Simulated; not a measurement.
# Timings for C2H5GaGe: HF and r²SCAN

C2H5GaGe has 9 atoms, and is taken here as neutral and with spin multiplicity 1. A run at the r²SCAN-D4/def2-SVP level (117 basis functions) took 2.4 s, on 2 threads of an Intel Xeon Platinum 8375C (Ice Lake).

Neighbour distances include: Ge–C 2.25 Å, Ga–C 2.21 Å, C–C 1.37 Å, Ge–H 1.64 to 1.67 Å. Single points, run with an electronic-structure code. Each one ran with 2 threads of an Intel Xeon Platinum 8375C (Ice Lake).
- r²SCAN-D4 (def2-SVP, 117 functions; no search from other starts): 2.4 s; energy −4080.37539 hartree, HOMO–LUMO gap 3.32 eV
- HF (STO-3G, 51 functions): 2.6 s; energy −4030.15700 hartree

No ratio is drawn from the two times, since the runs differ in settings.

The r²SCAN-D4/def2-SVP run was launched with `dft run input.yaml --threads 2 --pin off --max-ram 4350MiB --events-out events.jsonl --progress --plain --runs-dir runs`.

Times are wall-clock times, each measured once on a host shared with other jobs, which makes it rough. The program was a development build of December 2026, and later builds may differ in speed. Unless noted, its times include a search for a lower state from other starts. The results hold for the settings shown, and need not be converged.
